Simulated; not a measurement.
# CuCl: results and run times by method

The system is a crystal of composition CuCl. A run at the r²SCAN level (8 atoms, 8×8×4 k mesh) finished in 55 s, on 4 threads of an Arm Neoverse V2, building on an earlier run. Every run below took under five minutes.

Cell: 8 atoms, space group P4_322, edges of 4.338, 4.338 and 8.670 Å, angles of 90°, 20.40 Å³ per atom. Single points, run with an electronic-structure code. Settings: no spin polarisation.

| Method | Basis | k mesh | Gap (eV) | Pressure (GPa) | Largest force (eV/Å) | Wall time | Hardware | Notes |
| --- | --- | --- | --- | --- | --- | --- | --- | --- |
| LDA | PAW, 420 eV | 8×8×4 | 0.21 | −6.4 | 0.212 | 4.3 min | 1 thread, Arm Neoverse V2 | also forces, stress, bands on a path, DOS, Bader charges, populations and fields on a grid |
| PBE | PAW, 420 eV | 4×4×2 | 0.30 | 0.0 | 0.006 | 2.8 s | 4 threads, Arm Neoverse V2 | also forces and stress |
| r²SCAN | PAW, 500 eV | 8×8×4 | 0.60 | – | – | 55 s | 4 threads, Arm Neoverse V2 | started from an earlier run; also bands on a path |

No ratio to PBE is drawn for r²SCAN, since the runs differ in settings.

The r²SCAN run was launched with `dft run input.yaml --threads 4 --pin off --max-ram 8192MiB --backend cpu --events-out ev --progress --plain --runs-dir out`.

Each time is the wall time of a single run on a host shared with other jobs, which makes it rough. The times of the program are those of a development build of December 2026. Gaps are read on the k mesh, which can miss the band edges. Results belong to these settings; their convergence is not shown here.
